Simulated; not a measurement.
# IrPt3: results and run times by method

IrPt3 has 4 atoms, and is taken here with a charge of −1 and with spin multiplicity 1. A run at the CCSD(T)/def2-SVPD level (140 basis functions) needed 81 s, on 4 threads of an AMD EPYC 9R45 (Zen 5), building on an earlier run.

Neighbour distances: Pt–Pt 2.50 Å, Ir–Pt 2.33 to 2.48 Å. Single points, computed with an electronic-structure code. Settings: no search from other starts; core potential; started from an earlier run. Each run used 4 threads of an AMD EPYC 9R45 (Zen 5).

| Method | Basis | Energy (hartree) | Correlation energy (hartree) | HOMO–LUMO gap (eV) | Wall time | Notes |
| --- | --- | --- | --- | --- | --- | --- |
| BLYP-D4 | def2-TZVPD (172 functions) | −462.46982 | – | – | 1.6 s |  |
| PBE-D4 | def2-TZVPD (172 functions) | −462.69006 | – | – | 1.6 s |  |
| r²SCAN-D4 | def2-TZVPD (172 functions) | −462.67251 | – | 0.19 | 1.9 s |  |
| HF | def2-TZVPD (172 functions) | −458.61999 | – | 5.58 | 2.1 s |  |
| LC-ωPBE | def2-TZVPD (172 functions) | −462.39901 | – | 6.24 | 3.1 s |  |
| PBE0-D4 | def2-TZVPD (172 functions) | −462.40381 | – | 2.05 | 2.2 s | also forces |
| B2PLYP | def2-TZVPD (172 functions) | −461.72897 | – | – | 3.4 s | no frozen orbitals |
| MP2 | def2-TZVPD (172 functions) | −460.60326 | −1.98326 | – | 7.0 s | no frozen orbitals |
| CCSD(T) | def2-SVPD (140 functions) | −460.18370 | −1.59753 | – | 81 s | no frozen orbitals |

No ratio to PBE-D4/def2-TZVPD is drawn for the higher levels, because of different settings or a start from an earlier run. The T1 diagnostic reaches 0.052, so coupled cluster is less dependable here than usual.

The CCSD(T)/def2-SVPD run was launched with `dft run in.yaml --threads 4 --pin off --events-out ev --progress --plain --max-ram 3916MiB`.

Each time is the wall time of a single run on a host shared with other jobs, which makes it rough. The times of the program are those of a development build of December 2026. Results belong to these settings; their convergence is not shown here.
